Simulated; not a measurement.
# How long does CCSD(T) take for C3H5FS?

C3H5FS (SMILES C=C(F)CS) has 10 atoms, and is taken here as neutral and with spin multiplicity 1. A run at the CCSD(T)/def2-TZVPP level (236 basis functions) took 2.0 min, on 4 threads of an Arm Neoverse V1.

Neighbour distances include: C–S 1.82 Å, C–F 1.35 Å, C–C 1.32 to 1.48 Å, S–H 1.34 Å. Single points, run with an electronic-structure code. Each one ran with 4 threads of an Arm Neoverse V1.

| Method | Basis | Energy (hartree) | Correlation energy (hartree) | HOMO–LUMO gap (eV) | Dipole (D) | Wall time | Notes |
| --- | --- | --- | --- | --- | --- | --- | --- |
| PBE-D4 | def2-TZVPP (236 functions) | −615.02087 | – | 4.60 | 1.32 | 2.1 s | also forces |
| r²SCAN-D4 | def2-TZVPP (236 functions) | −615.29811 | – | 5.08 | 1.38 | 4.1 s | also forces |
| B3LYP-D4 | def2-TZVPP (236 functions) | −615.47180 | – | 6.38 | 1.39 | 3.8 s | also forces |
| PBE0-D4 | def2-TZVPP (236 functions) | −615.06510 | – | 6.87 | – | 2.5 s |  |
| ωB97X-V | def2-TZVPP (236 functions) | −615.30874 | – | 11.53 | – | 6.5 s |  |
| B2PLYP | def2-TZVPP (236 functions) | −615.14770 | – | – | – | 4.6 s | 9 frozen orbitals |
| MP2 | def2-QZVPP (448 functions) | −614.56568 | −0.98722 | – | – | 20 s | 9 frozen orbitals |
| CCSD(T) | def2-TZVPP (236 functions) | −614.55476 | −0.99716 | – | – | 2.0 min | 9 frozen orbitals |

With matching settings and hardware, r²SCAN-D4/def2-TZVPP took about 1.9 times as long as PBE-D4/def2-TZVPP, and B3LYP-D4/def2-TZVPP about 1.8 times. No ratio to PBE-D4/def2-TZVPP is drawn for the other higher levels, since the runs differ in settings.

The CCSD(T)/def2-TZVPP run was launched with `dft run in.yaml --threads 4 --pin off --events-out ev --progress --plain --max-ram 10444MiB`.

Times are wall-clock times, each measured once on a shared host, where other jobs can slow it. The times of the program are those of a development build of December 2026. Unless noted, its times include a search for a lower state from other starts. Results belong to these settings; their convergence is not shown here.
